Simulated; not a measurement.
# The cost of calculations on InP

The system is a crystal of composition InP. A relaxation of cell and atoms at the r²SCAN+rVV10 level (6 atoms, 6×6×4 k mesh) needed 28 s, on 2 threads of an AMD EPYC 9R45 (Zen 5).

Starting cell: 6 atoms, space group P6_222, edges of 4.127, 4.127 and 9.232 Å, angles of 90°, 90° and 120°, 22.69 Å³ per atom. Relaxation of cell and atoms, computed with an electronic-structure code. Settings: plane waves to 500 eV with PAW; a 6×6×4 k mesh; no spin polarisation. r²SCAN+rVV10 took 28 s on 2 threads of an AMD EPYC 9R45 (Zen 5). Result: relaxed volume 22.86 Å³/atom, gap 0.48 eV.

Starting cell: 6 atoms, space group P1, edges of 4.114, 4.087 and 9.201 Å, angles of 90.3°, 89.6° and 119.6°, 22.43 Å³ per atom. Relaxation of cell and atoms, run with an electronic-structure code. Settings: plane waves to 420 eV with PAW; a 6×6×2 k mesh; no spin polarisation. PBEsol took 9.8 s on 2 threads of an AMD EPYC 9R45 (Zen 5). Result: relaxed volume 22.68 Å³/atom, gap 0.05 eV.

The r²SCAN+rVV10 run was launched with `dft run input.yaml --threads 2 --pin off --max-ram 2211MiB --backend cpu --events-out ev --progress --plain --runs-dir out`.

Each time is the wall time of a single run on a shared host, where other jobs can slow it. The times of the program are those of a development build of December 2026. Gaps are read on the k mesh, which can miss the band edges. The results hold for the settings shown, and need not be converged.
